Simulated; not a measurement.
# Cu12S at 6 levels of theory: results, times and hardware

Cu12S has 13 atoms, and is taken here as neutral and with spin multiplicity 1. A run at the RPA@PBE/def2-SVP level (390 basis functions) finished in 11 s, on one NVIDIA H100 GPU and 2 threads of an AMD EPYC 7R13 (Zen 3), building on an earlier run.

Neighbour distances: Cu–Cu 2.29 to 3.29 Å, Cu–S 2.24 to 2.25 Å. Single points, run with an electronic-structure code. Settings: no search from other starts; started from an earlier run. Hardware for each run: one NVIDIA H100 GPU and 2 threads of an AMD EPYC 7R13 (Zen 3).

| Method | Basis | Energy (hartree) | Correlation energy (hartree) | HOMO–LUMO gap (eV) | Wall time | Notes |
| --- | --- | --- | --- | --- | --- | --- |
| PBE-D4 | def2-SVP (390 functions) | −20078.98870 | – | 0.87 | 7.5 s |  |
| r²SCAN-D4 | def2-TZVP (577 functions) | −20084.91354 | – | 1.00 | 5.5 s | density fitting |
| B3LYP-D4 | def2-TZVP (577 functions) | −20085.62346 | – | 1.84 | 9.0 s | density fitting |
| PBE0-D4 | def2-SVP (390 functions) | −20078.95647 | – | 2.03 | 8.0 s |  |
| MP2 | def2-SVP (390 functions) | −20066.23719 | −4.26698 | – | 8.0 s | 113 frozen orbitals |
| RPA@PBE | def2-SVP (390 functions) | −20066.84710 | −5.39510 | – | 11 s | 113 frozen orbitals |

No ratio to PBE-D4/def2-SVP is drawn for the higher levels, because of different settings or a start from an earlier run.

The RPA@PBE/def2-SVP run was launched with `dft run in.yaml --threads 2 --pin off --events-out ev --progress --plain --max-ram 32768MiB --backend cuda --devices 0, --max-vram 18GiB`.

Each time is the wall time of a single run on a shared host, where other jobs can slow it. Other jobs may have used the GPU too. The program was a development build of December 2026, and later builds may differ in speed. Results belong to these settings; their convergence is not shown here.
